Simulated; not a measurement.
# The cost of calculations on BAsH6

BAsH6 has 8 atoms, and is taken here as neutral and with spin multiplicity 3, which need not be its ground state. A run at the PBE0-D4/def2-TZVP level (115 basis functions) took 4.7 s, on 4 threads of an Arm Neoverse V2. Every run below took under ten seconds.

Neighbour distances: B–As 2.09 Å, As–H 1.51 Å, B–H 1.20 Å. Single points, computed with an electronic-structure code. Settings: def2-TZVP (115 functions); unrestricted; no search from other starts. Each one ran with 4 threads of an Arm Neoverse V2.
- PBE-D4 (started from an earlier run): 3.4 s; energy −2263.66123 hartree
- r²SCAN-D4 (started from an earlier run): 3.5 s; energy −2264.01632 hartree
- PBE0-D4: 4.7 s; energy −2263.73151 hartree

No ratio to PBE-D4 is drawn for r²SCAN-D4 or PBE0-D4, because of different settings or a start from an earlier run.

The PBE0-D4 run was launched with `dft run in.yaml --threads 4 --pin off --events-out ev --progress --plain --max-ram 3916MiB`.

Each time is the wall time of a single run on a host shared with other jobs, which makes it rough. The times of the program are those of a development build of December 2026. Results belong to these settings; their convergence is not shown here.
